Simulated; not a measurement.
# What LDA and CCSD(T) cost for ZnSiH4SO

ZnSiH4SO (SMILES [SiH3][O][Zn][SH]) has 8 atoms, and is taken here as neutral and with spin multiplicity 1. A run at the CCSD(T)/def2-TZVPP level (235 basis functions) finished in 29 s, on 4 threads of an Intel Xeon 6975P-C (Granite Rapids). Every run below took under a minute.

Neighbour distances include: Zn–S 2.14 Å, Zn–O 1.76 Å, Si–O 1.62 Å, S–H 1.35 Å. Single points, run with an electronic-structure code. Each one ran with 4 threads of an Intel Xeon 6975P-C (Granite Rapids).

| Method | Basis | Energy (hartree) | Correlation energy (hartree) | HOMO–LUMO gap (eV) | Dipole (D) | Wall time | Notes |
| --- | --- | --- | --- | --- | --- | --- | --- |
| LDA | def2-TZVPP (235 functions) | −2538.86989 | – | 4.23 | – | 0.75 s |  |
| BLYP-D4 | def2-TZVPP (235 functions) | −2544.93666 | – | 4.22 | – | 1.1 s |  |
| B97M-V | def2-TZVPP (235 functions) | −2544.30506 | – | 4.73 | – | 3.5 s |  |
| r²SCAN-D4 | def2-TZVPP (235 functions) | −2544.75705 | – | 4.90 | 1.19 | 2.2 s | also forces |
| CAM-B3LYP-D4 | def2-TZVPP (235 functions) | −2544.97335 | – | 8.64 | – | 2.0 s |  |
| HSE06-D4 | def2-TZVPP (235 functions) | −2544.25001 | – | 5.66 | – | 1.9 s |  |
| PBE0-D4 | def2-TZVPP (235 functions) | −2544.26944 | – | 6.43 | – | 1.8 s |  |
| B2PLYP | def2-TZVPP (235 functions) | −2544.28608 | – | – | – | 2.7 s | 20 frozen orbitals |
| MP2 | def2-QZVPP (417 functions) | −2542.81363 | −1.12460 | – | – | 9.0 s | 20 frozen orbitals |
| RPA@PBE | def2-TZVPP (235 functions) | −2543.08093 | −1.54337 | – | – | 2.5 s | 20 frozen orbitals |
| CCSD(T) | def2-TZVPP (235 functions) | −2542.69041 | −1.06921 | – | – | 29 s | 20 frozen orbitals |

With matching settings and hardware, B2PLYP/def2-TZVPP took about 2.5 times as long as BLYP-D4/def2-TZVPP, RPA@PBE/def2-TZVPP about 2.3 times and CCSD(T)/def2-TZVPP about 27 times. No ratio to BLYP-D4/def2-TZVPP is drawn for r²SCAN-D4/def2-TZVPP or MP2/def2-QZVPP, since the runs differ in settings.

The CCSD(T)/def2-TZVPP run was launched with `dft run in.yaml --threads 4 --pin off --events-out ev --progress --plain --max-ram 10444MiB`.

Each time is the wall time of a single run on a host shared with other jobs, which makes it rough. The times of the program are those of a development build of December 2026. Unless noted, its times include a search for a lower state from other starts. Results belong to these settings; their convergence is not shown here.
